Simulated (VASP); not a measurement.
# Timings for Be2Ge: PBE and r²SCAN

The system is a periodic cell of composition Be2Ge. A run at the r²SCAN level (24 atoms, 2×2×2 k mesh) took 19 min in VASP, with 1 MPI rank on an Intel Xeon Platinum 8488C (Sapphire Rapids).

Cell: 24 atoms, space group P1, edges of 7.631 Å, angles of 60°, 13.09 Å³ per atom. Single point with forces, stress and fields on a grid, run with VASP 6.6.1. Settings: plane waves to 520 eV with PAW (Be, Ge_d); a 2×2×2 k mesh; no spin polarisation. r²SCAN took 19 min with 1 MPI rank on an Intel Xeon Platinum 8488C (Sapphire Rapids). Result: gap 0.15 eV, pressure 0.1 GPa, largest force 2.154 eV/Å.

The forces show that the atoms are well away from equilibrium. The time of r²SCAN includes a first step with PBE, which took 6.7 min.

Another cell: 24 atoms, space group P1, edges of 7.575 Å, angles of 60°, 12.81 Å³ per atom. Single point with forces and stress, computed with VASP 6.6.1. Settings: plane waves to 520 eV with PAW (Be, Ge_d); a 2×2×2 k mesh; no spin polarisation. PBE took 7.0 min with 1 MPI rank on an Intel Xeon Platinum 8488C (Sapphire Rapids). Result: gap 0.12 eV, pressure 3.3 GPa, largest force 2.565 eV/Å.

The forces show that the atoms are well away from equilibrium.

Each step of the r²SCAN run was launched with `mpirun -np 1 vasp_std > vasp.out`.

Each time is the wall time of a single run on a shared host, where other jobs can slow it. Gaps are read on the k mesh, which can miss the band edges. The results hold for the settings shown, and need not be converged.
